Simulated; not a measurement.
# The cost of calculations on CH8Si2

CH8Si2 has 11 atoms, and is taken here with a charge of +1 and with spin multiplicity 2. A run at the CCSD(T)/def2-SVP level (90 basis functions) took 11 s, on 1 thread of an AMD EPYC 9R14 (Zen 4). Every run below took under a minute.

Neighbour distances: Si–C 1.97 Å, Si–H 1.48 to 1.51 Å, C–H 1.10 Å. Single points, computed with an electronic-structure code. Settings: def2-SVP (90 functions); unrestricted. Hardware for each run: 1 thread of an AMD EPYC 9R14 (Zen 4).

| Method | Energy (hartree) | Correlation energy (hartree) | Wall time | Notes |
| --- | --- | --- | --- | --- |
| PBE | −620.94472 | – | 2.5 s |  |
| SVWN5 | −618.55806 | – | 1.7 s |  |
| r²SCAN | −621.23641 | – | 5.1 s |  |
| HF | −619.83478 | – | 1.4 s |  |
| B3LYP | −621.36435 | – | 3.3 s |  |
| PBE0-D4 | −621.02041 | – | 3.3 s |  |
| ωB97M-V | −621.21791 | – | 11 s |  |
| B2PLYP | −620.99777 | – | 3.3 s | 11 frozen orbitals |
| MP2 | −620.16258 | −0.32780 | 1.6 s | 11 frozen orbitals |
| RPA@PBE | −620.46460 | −0.67348 | 4.8 s | 11 frozen orbitals |
| CCSD(T) | −620.23778 | −0.40300 | 11 s | 11 frozen orbitals |

No ratio to PBE is drawn for the higher levels, because of different settings or searches for a lower state. MP2 gives 81 % of the correlation energy of CCSD(T).

The CCSD(T) run was launched with `dft run molecule.yaml --threads 1 --pin off --max-ram 3480MiB --events-out events.jsonl --progress --plain --runs-dir runs`.

Times are wall-clock times, each measured once on a host shared with other jobs, which makes it rough. The times of the program are those of a development build of December 2026. Unless noted, its times include a search for a lower state from other starts. The results hold for the settings shown, and need not be converged.
